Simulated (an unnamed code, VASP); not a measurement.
# How long does HSE06 take for Si16C16F?

The system is a supercell of composition Si16C16F with a charge of −1 per cell. A run at the HSE06 level (33 atoms, 1×1×1 shifted k mesh) needed 7.4 s in the unnamed code, on one NVIDIA H100 GPU and 2 threads of an AMD EPYC 7R13 (Zen 3).

Cell: 33 atoms, edges of 7.586 Å, angles of 109.5°, 10.18 Å³ per atom. Single points with forces, computed with the unnamed code. Settings: a 1×1×1 shifted k mesh; no spin polarisation.

| Method | Basis | Gap (eV) | Largest force (eV/Å) | Wall time | Hardware |
| --- | --- | --- | --- | --- | --- |
| LDA | PAW (an earlier set), 420 eV | 3.91 | 0.136 | 2.8 s | 1 × NVIDIA H100 + 2 threads, AMD EPYC 7R13 (Zen 3) |
| PBE | PAW (an earlier set), 550 eV | 3.97 | 0.017 | 1.9 s | 8 threads, Intel Xeon 6975P-C (Granite Rapids) |
| r²SCAN | PAW (an earlier set), 500 eV | 4.44 | 0.244 | 2.8 s | 1 × NVIDIA H100 + 2 threads, AMD EPYC 7R13 (Zen 3) |
| HSE06 | PAW (an earlier set), 420 eV | 5.11 | 0.264 | 7.4 s | 1 × NVIDIA H100 + 2 threads, AMD EPYC 7R13 (Zen 3) |

No ratio to PBE is drawn for r²SCAN or HSE06, since the runs differ in hardware and settings. From LDA to HSE06 the gap goes from 3.91 to 5.11 eV.

Another structure of this composition: 33 atoms, edges of 6.188, 6.188 and 10.129 Å, angles of 90°, 90° and 120°, 10.18 Å³ per atom. Single points with forces and stress, computed with VASP 6.6.1. Settings: no spin polarisation.

| Method | Basis | k mesh | Largest force (eV/Å) | Hardware | Notes |
| --- | --- | --- | --- | --- | --- |
| PBE | PAW (C, F, Si), 520 eV | 1×1×1 | 0.629 | 1 MPI rank, Intel Xeon Platinum 8481C (Sapphire Rapids) | also fields on a grid |
| r²SCAN | PAW (C, F, Si), 580 eV | 1×1×1 shifted | 0.236 | 1 MPI rank, Intel Xeon (Emerald Rapids) | symmetry off |
| HSE06 | PAW (C, F, Si), 520 eV | 1×1×1 shifted | 0.228 | 1 MPI rank, Intel Xeon (Emerald Rapids) | PRECFOCK = Fast; symmetry off |

Each step of the HSE06 (VASP) run was launched with `mpirun -np 1 vasp_std > vasp.out`.

Times are wall-clock times, each measured once on a host shared with other jobs, which makes it rough. Other jobs may have used the GPU too. The times of the unnamed code are those of a development build of December 2026. Gaps lie between the cell's highest filled and lowest empty level on the k mesh. The 1×1×1 mesh is coarse, and a denser one would cost more. The results hold for the settings shown, and need not be converged.
